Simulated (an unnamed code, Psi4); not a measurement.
# The cost of calculations on CaF

CaF has 2 atoms, and is taken here with a charge of −1 and with spin multiplicity 1. A run at the MP2/def2-TZVPP level (67 basis functions) took 5.1 s in Psi4, on 1 thread of an Intel Xeon Platinum 8259CL (Cascade Lake).

Neighbour distances: Ca–F 1.95 Å. Single point, run with the unnamed code. Settings: def2-TZVPD (76 functions); no search from other starts. PBE0 result: energy −777.28853 hartree.

Another geometry was used too. Neighbour distances: Ca–F 1.85 Å. Single point, computed with Psi4 1.11. Settings: def2-TZVPP (67 functions); unrestricted; fitted SCF. MP2 (10 frozen orbitals) took 5.1 s on 1 thread of an Intel Xeon Platinum 8259CL (Cascade Lake). Result: energy −776.54721 hartree, correlation energy −0.24754 hartree.

The MP2/def2-TZVPP run was launched with `psi4 -i calc.inp -o calc.out -n 1`.

Times are wall-clock times, each measured once on a host shared with other jobs, which makes it rough. The unnamed code was a development build of December 2026. Results belong to these settings; their convergence is not shown here.
